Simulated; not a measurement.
# The cost of calculations on C2H4Si2

C2H4Si2 (SMILES C=C[SiH]=[Si]) has 8 atoms, and is taken here as neutral and with spin multiplicity 1. A run at the r²SCAN-D4/def2-SVP level (84 basis functions) needed 2.1 s, on 2 threads of an Intel Xeon at 2.5 GHz (Skylake/Cascade Lake). Every run below took under ten seconds.

Neighbour distances include: Si–Si 2.18 Å, Si–C 1.88 Å, C–C 1.32 Å, Si–H 1.48 Å. Single points, computed with an electronic-structure code. Hardware for each run: 2 threads of an Intel Xeon at 2.5 GHz (Skylake/Cascade Lake).

| Method | Basis | Energy (hartree) | Wall time | Notes |
| --- | --- | --- | --- | --- |
| r²SCAN-D4 | def2-SVP (84 functions) | −657.12439 | 2.1 s | no search from other starts |
| HF | STO-3G (32 functions) | −648.12910 | 0.40 s |  |

No ratio is drawn from the two times, since the runs differ in settings.

The r²SCAN-D4/def2-SVP run was launched with `dft run input.yaml --threads 2 --pin off --max-ram 4350MiB --events-out events.jsonl --progress --plain --runs-dir runs`.

Times are wall-clock times, each measured once on a host shared with other jobs, which makes it rough. The times of the program are those of a development build of December 2026. Unless noted, its times include a search for a lower state from other starts. The results hold for the settings shown, and need not be converged.
